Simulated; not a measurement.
# What PBE and HSE06 cost for La35YO54

The system is a supercell of composition La35YO54. A run at the HSE06 level (90 atoms, 1×1×1 k mesh) needed 8.3 min, on 8 threads of an Arm Neoverse V1, building on an earlier run. Every run below took under ten minutes.

Cell: 90 atoms, edges of 11.822, 11.822 and 12.376 Å, angles of 90°, 90° and 120°, 16.64 Å³ per atom. Single points with forces, run with an electronic-structure code. Settings: a 1×1×1 k mesh; no spin polarisation.
- PBE (plane waves to 420 eV with PAW (an earlier set); started from an earlier run): 2.3 s on one NVIDIA H100 GPU and 4 threads of an AMD EPYC 7R13 (Zen 3); gap 3.89 eV, largest force 0.019 eV/Å
- r²SCAN (plane waves to 500 eV with PAW (an earlier set)): 3.1 s on one NVIDIA H100 GPU and 4 threads of an AMD EPYC 7R13 (Zen 3); gap 4.26 eV, largest force 0.041 eV/Å
- HSE06 (plane waves to 420 eV with PAW (an earlier set); started from an earlier run; also populations and analysis of states): 8.3 min on 8 threads of an Arm Neoverse V1; gap 5.32 eV, largest force 0.162 eV/Å
- HSE06 (plane waves to 420 eV with PAW (an earlier set); started from an earlier run; also populations and analysis of states): 24 s on one NVIDIA H100 GPU and 4 threads of an AMD EPYC 7R13 (Zen 3); gap 5.32 eV, largest force 0.162 eV/Å

No ratio to PBE is drawn for r²SCAN, HSE06 (CPU) or HSE06 (GPU), since the runs differ in hardware or settings. The gap is 1.43 eV wider with HSE06 (CPU) than with PBE.

The HSE06 (CPU) run was launched with `dft run input.yaml --threads 8 --pin off --max-ram 19783MiB --backend cpu --events-out ev --progress --plain --runs-dir out`.

Times are wall-clock times, each measured once on a shared host, where other jobs can slow it. Other jobs may have used the GPU too. The times of the program are those of a development build of December 2026. Gaps lie between the cell's highest filled and lowest empty level on the k mesh. The results hold for the settings shown, and need not be converged.
